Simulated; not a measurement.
# What PBEsol and HSE06 cost for WIn31P32

The system is a supercell of composition WIn31P32 with a charge of +3 per cell. A run at the HSE06 level (64 atoms, 1×1×1 shifted k mesh) finished in 29 s, on one NVIDIA GB200 GPU and 8 threads of an Arm Neoverse V2. Every run below took under a minute.

Cell: 64 atoms, edges of 11.756 Å, angles of 90°, 25.39 Å³ per atom. Single point with forces, populations and analysis of states, run with an electronic-structure code. Settings: plane waves to 420 eV with PAW; a 1×1×1 shifted k mesh; no spin polarisation; symmetry off. HSE06 took 29 s on one NVIDIA GB200 GPU and 8 threads of an Arm Neoverse V2. Result: gap 1.04 eV, largest force 0.163 eV/Å.

Starting cell: 64 atoms, edges of 11.756 Å, angles of 90°, 25.39 Å³ per atom. Its atoms' positions may differ from those above. Relaxation of the atoms, computed with an electronic-structure code. Further output: populations. Settings: plane waves to 420 eV with PAW; a 1×1×1 shifted k mesh; no spin polarisation; symmetry off. PBEsol took 4.7 s on one NVIDIA GB200 GPU and 8 threads of an Arm Neoverse V2. Result: gap 0.59 eV.

The HSE06 run was launched with `dft run in.yaml --threads 8 --pin off --max-ram 118750MiB --runs-dir r --events-out ev --progress --plain --backend cuda --devices 0, --max-vram 170GiB`.

Times are wall-clock times, each measured once on a host shared with other jobs, which makes it rough. Other jobs may have used the GPU too. The times of the program are those of a development build of December 2026. Gaps lie between the cell's highest filled and lowest empty level on the k mesh. The results hold for the settings shown, and need not be converged.
